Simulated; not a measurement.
What BLYP and BHLYP cost for Al2BH5S

Al2BH5S (SMILES [BH2][AlH][AlH][SH]) has 9 atoms, and is taken here as neutral and with spin multiplicity 1. A geometry optimisation at the BHLYP-D4/STO-3G level (37 basis functions) took 45 s, on 1 thread of an Arm Neoverse V2. Every run below took under a minute.

Neighbour distances at the start include: Al–S 2.22 Å, Al–Al 2.55 Å, Al–B 2.11 Å, S–H 1.33 Å. Geometry optimisations, run with an electronic-structure code.

Method    Basis                    Energy (hartree)  Dipole (D)  Wall time  Hardware
BLYP-D4   def2-SVP (93 functions)  −910.56253        0.74        47 s       2 threads, Intel Xeon Platinum 8488C (Sapphire Rapids)
BHLYP-D4  STO-3G (37 functions)    −900.32245        1.26        45 s       1 thread, Arm Neoverse V2

No ratio is drawn from the two times, since the runs differ in hardware and settings.

The BHLYP-D4/STO-3G run was launched with:
    dft run input.yaml --threads 1 --pin off --max-ram 2048MiB --backend cpu --events-out ev --progress --plain --runs-dir out

Each time is the wall time of a single run on a shared host, where other jobs can slow it. The times of the program are those of a development build of December 2026. Unless noted, its times include a search for a lower state from other starts. Results belong to these settings; their convergence is not shown here.
